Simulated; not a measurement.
What BLYP and r²SCAN cost for LuLaS3

The system is a crystal of composition LuLaS3. A run at the r²SCAN level (10 atoms, 5×5×2 k mesh) needed 55 s, on 1 thread of an Arm Neoverse V1. Every run below took under five minutes.

Cell: 10 atoms, space group Cmcm, edges of 3.955, 6.666 and 9.590 Å, angles of 90°, 90° and 72.7°, 24.15 Å³ per atom. Single point with forces and stress, computed with an electronic-structure code. Settings: plane waves to 500 eV with PAW; a 5×5×2 k mesh; no spin polarisation. r²SCAN took 55 s on 1 thread of an Arm Neoverse V1. Result: gap 1.18 eV, pressure −1.8 GPa, largest force 0.239 eV/Å.

Another cell: 10 atoms, space group Cmcm, edges of 3.989, 6.732 and 9.755 Å, angles of 90°, 90° and 72.8°, 25.02 Å³ per atom. Single point with forces, stress, bands on a path, DOS, Bader charges, populations and fields on a grid, computed with an electronic-structure code. Settings: plane waves to 420 eV with PAW; a 7×7×3 k mesh; no spin polarisation; started from an earlier run. BLYP took 2.1 min on 2 threads of an Arm Neoverse N1. Result: gap 1.01 eV, pressure −0.4 GPa, largest force 0.333 eV/Å.

The r²SCAN run was launched with:
    dft run input.yaml --threads 1 --pin off --max-ram 2560MiB --backend cpu --events-out ev --progress --plain --runs-dir out

Times are wall-clock times, each measured once on a shared host, where other jobs can slow it. The times of the program are those of a development build of December 2026. Gaps are read on the k mesh, which can miss the band edges. Results belong to these settings; their convergence is not shown here.
